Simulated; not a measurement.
# How long does PBE0 take for C4H8Cl3NSn?

C4H8Cl3NSn has 17 atoms, and is taken here with a charge of −1 and with spin multiplicity 2. A run at the PBE0-D4/def2-TZVP level (364 basis functions) finished in 44 s, on 4 threads of an Arm Neoverse V2. Every run below took under a minute.

Neighbour distances include: Sn–Cl 2.35 to 2.38 Å, Sn–N 2.07 Å, C–N 1.47 Å, C–C 1.55 to 1.56 Å. Single points, run with an electronic-structure code. Settings: def2-TZVP (364 functions); unrestricted; no search from other starts; core potential. Each one ran with 4 threads of an Arm Neoverse V2.

| Method | Energy (hartree) | Wall time | Notes |
| --- | --- | --- | --- |
| PBE-D4 | −1806.37872 | 16 s | started from an earlier run |
| PBE0-D4 | −1806.51811 | 44 s |  |

No ratio is drawn from the two times, since the runs differ in settings. The highest filled level lies above zero in at least one run, where the extra charge is then held only by the finite basis.

The PBE0-D4 run was launched with `dft run in.yaml --threads 4 --pin off --events-out ev --progress --plain --max-ram 6963MiB`.

Each time is the wall time of a single run on a shared host, where other jobs can slow it. The times of the program are those of a development build of December 2026. The results hold for the settings shown, and need not be converged.
